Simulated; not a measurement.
# The cost of calculations on C8H12OS

C8H12OS has 22 atoms, and is taken here as neutral and with spin multiplicity 1. A run at the CCSD/6-31G* level (168 basis functions) took 16 s, on 4 threads of an Intel Xeon 6975P-C (Granite Rapids). Every run below took under a minute.

Neighbour distances include: S–O 1.99 Å, C–S 1.83 to 1.94 Å, C–C 1.40 to 1.41 Å, O–H 0.98 Å. Single points, run with an electronic-structure code. Settings: no search from other starts. Each one ran with 4 threads of an Intel Xeon 6975P-C (Granite Rapids).

| Method | Basis | Energy (hartree) | Correlation energy (hartree) | HOMO–LUMO gap (eV) | Dipole (D) | Wall time | Notes |
| --- | --- | --- | --- | --- | --- | --- | --- |
| BLYP-D4 | def2-TZVP (388 functions) | −785.44449 | – | 3.55 | – | 3.7 s | started from an earlier run |
| PBE-D4 | def2-TZVP (388 functions) | −784.92042 | – | 3.51 | – | 3.5 s | started from an earlier run |
| r²SCAN-D4 | def2-TZVP (388 functions) | −785.31563 | – | 3.99 | 3.90 | 7.0 s | started from an earlier run; also forces |
| HF | 6-31G (118 functions) | −781.94505 | – | 11.83 | – | 0.75 s |  |
| B3LYP-D4 | 6-31G (118 functions) | −785.26609 | – | 5.05 | – | 1.6 s |  |
| HSE06-D4 | def2-TZVP (388 functions) | −784.94441 | – | 4.96 | – | 7.5 s | started from an earlier run |
| PBE0-D4 | def2-TZVP (388 functions) | −784.97462 | – | 5.72 | 4.02 | 11 s | started from an earlier run; also forces |
| MP2 | def2-SVP (204 functions) | −783.19835 | −1.43514 | – | – | 2.9 s | 14 frozen orbitals; started from an earlier run |

No ratio to PBE-D4/def2-TZVP is drawn for the higher levels, because of different settings or a start from an earlier run.

Another geometry was used too. Neighbour distances include: S–O 1.93 Å, C–S 1.89 to 2.03 Å, C–C 1.19 to 1.82 Å, O–H 1.06 Å. No bond of normal length joins C8H11OS and H, which come within 1.65 Å. The geometry need not be a minimum. Single point, run with an electronic-structure code. Settings: 6-31G* (168 functions); no search from other starts. CCSD (14 frozen orbitals) took 16 s on 4 threads of an Intel Xeon 6975P-C (Granite Rapids). Result: energy −782.98374 hartree, correlation energy −1.49157 hartree.

The CCSD/6-31G* run was launched with `dft run in.yaml --threads 4 --pin off --events-out ev --progress --plain --max-ram 6963MiB`.

Times are wall-clock times, each measured once on a shared host, where other jobs can slow it. The program was a development build of December 2026, and later builds may differ in speed. The results hold for the settings shown, and need not be converged.
